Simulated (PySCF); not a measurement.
# Timings for AcN3H6: M06-L, PBE0 and more

AcN3H6 has 10 atoms, and is taken here as neutral and with spin multiplicity 1. A run at the PBE0 level (159 basis functions) took 8.3 s in PySCF, on 4 threads of an Arm Neoverse V1, building on an earlier run.

Neighbour distances: Ac–N 2.38 Å, N–H 1.02 Å. Single points with forces, computed with PySCF 2.14.0. Settings: Ac Stuttgart RSC 1997 with ECP60, N def2-SVP, H def2-SVP (159 functions); density fitting; started from an earlier run. Hardware for each run: 4 threads of an Arm Neoverse V1.

| Method | Energy (hartree) | HOMO–LUMO gap (eV) | Wall time |
| --- | --- | --- | --- |
| M06-L | −543.52175 | 3.63 | 13 s |
| TPSS | −543.34452 | 2.92 | 12 s |
| CAM-B3LYP | −543.35128 | 6.57 | 13 s |
| PBE0 | −543.24167 | 4.59 | 8.3 s |

No ratio to M06-L is drawn for CAM-B3LYP or PBE0, because of a start from an earlier run.

The PBE0 run was launched with `OMP_NUM_THREADS=4 python run.py`.

Each time is the wall time of a single run on a shared host, where other jobs can slow it. The results hold for the settings shown, and need not be converged.
